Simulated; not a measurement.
What PBE and r²SCAN cost for YAl

The system is a crystal of composition YAl. A run at the r²SCAN level (2 atoms, 16×16×16 k mesh) needed 2.4 min, on 1 thread of an Intel Xeon at 2.5 GHz (Skylake/Cascade Lake). Every run below took under five minutes.

Cell: 2 atoms, space group Pm-3m, edges of 3.604, 3.604 and 3.602 Å, angles of 90°, 23.39 Å³ per atom. Single points with forces, stress, bands on a path, DOS, Bader charges, populations and fields on a grid, run with an electronic-structure code. Settings: a 16×16×16 k mesh; no spin polarisation. Hardware for each run: 1 thread of an Intel Xeon at 2.5 GHz (Skylake/Cascade Lake).

Method  Basis        Gap (eV)  Pressure (GPa)  Wall time
PBE     PAW, 420 eV  none      0.0             78 s
r²SCAN  PAW, 500 eV  none      −0.1            2.4 min

No cost ratio is given, since the runs differ in settings.

The r²SCAN run was launched with:
    dft run input.yaml --threads 1 --pin off --max-ram 2560MiB --backend cpu --events-out ev --progress --plain --runs-dir out

Times are wall-clock times, each measured once on a host shared with other jobs, which makes it rough. The times of the program are those of a development build of December 2026. The results hold for the settings shown, and need not be converged.
